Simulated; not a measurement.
# C16H11NS at 2 levels of theory: results, times and hardware

C16H11NS (SMILES C=c1sc2c(-n3cccc3)ccc3cccc1c32) has 29 atoms, and is taken here as neutral and with spin multiplicity 1. A run at the r²SCAN-D4/def2-SVP level (311 basis functions) needed 6.0 s, on 8 threads of an Intel Xeon Platinum 8259CL (Cascade Lake). Every run below took under ten seconds.

Neighbour distances: C–S 1.76 to 1.78 Å, C–N 1.37 to 1.39 Å, C–C 1.33 to 1.45 Å, C–H 1.07 to 1.08 Å. Single points, run with an electronic-structure code. Hardware for each run: 8 threads of an Intel Xeon Platinum 8259CL (Cascade Lake).

| Method | Basis | Energy (hartree) | HOMO–LUMO gap (eV) | Wall time | Notes |
| --- | --- | --- | --- | --- | --- |
| r²SCAN-D4 | def2-SVP (311 functions) | −1068.25644 | 2.38 | 6.0 s | no search from other starts |
| HF | STO-3G (105 functions) | −1051.76613 | – | 1.5 s |  |

No ratio is drawn from the two times, since the runs differ in settings.

The r²SCAN-D4/def2-SVP run was launched with `dft run input.yaml --threads 8 --pin off --max-ram 20880MiB --events-out events.jsonl --progress --plain --runs-dir runs`.

Times are wall-clock times, each measured once on a host shared with other jobs, which makes it rough. The times of the program are those of a development build of December 2026. Unless noted, its times include a search for a lower state from other starts. The results hold for the settings shown, and need not be converged.
